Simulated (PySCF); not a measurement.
# C6H4NS at 3 levels of theory: results, times and hardware

C6H4NS (SMILES N#Cc1ccc[s+]c1) has 12 atoms, and is taken here with a charge of +1 and with spin multiplicity 1. An NMR calculation at the B3LYP/pcSseg-1 level (163 basis functions) finished in 25 s in PySCF, on 1 thread of an Arm Neoverse N1.

Neighbour distances: C–S 1.69 Å, C–N 1.14 Å, C–C 1.38 to 1.43 Å, C–H 1.08 Å. NMR calculations, run with PySCF 2.14.0 (with in-house routines). Settings: density fitting. Each one ran with 1 thread of an Arm Neoverse N1.

| Method | Basis | Mean C shielding (ppm) | Mean H shielding (ppm) | HOMO–LUMO gap (eV) | Wall time | Notes |
| --- | --- | --- | --- | --- | --- | --- |
| OPBE | 6-31G* (124 functions) | 63.8 | 22.62 | 3.67 | 21 s | continuum solvent, methanol; also field gradients and a triplet excitation |
| B3LYP | pcSseg-1 (163 functions) | 32.0 | 22.19 | 4.61 | 25 s |  |
| PBE0 | pcSseg-1 (163 functions) | 37.5 | 21.92 | 5.00 | 33 s | also field gradients and a triplet excitation |

No ratio to OPBE/6-31G* is drawn for B3LYP/pcSseg-1 or PBE0/pcSseg-1, since the runs differ in settings.

Each time is the wall time of a single run on a host shared with other jobs, which makes it rough. Results belong to these settings; their convergence is not shown here.
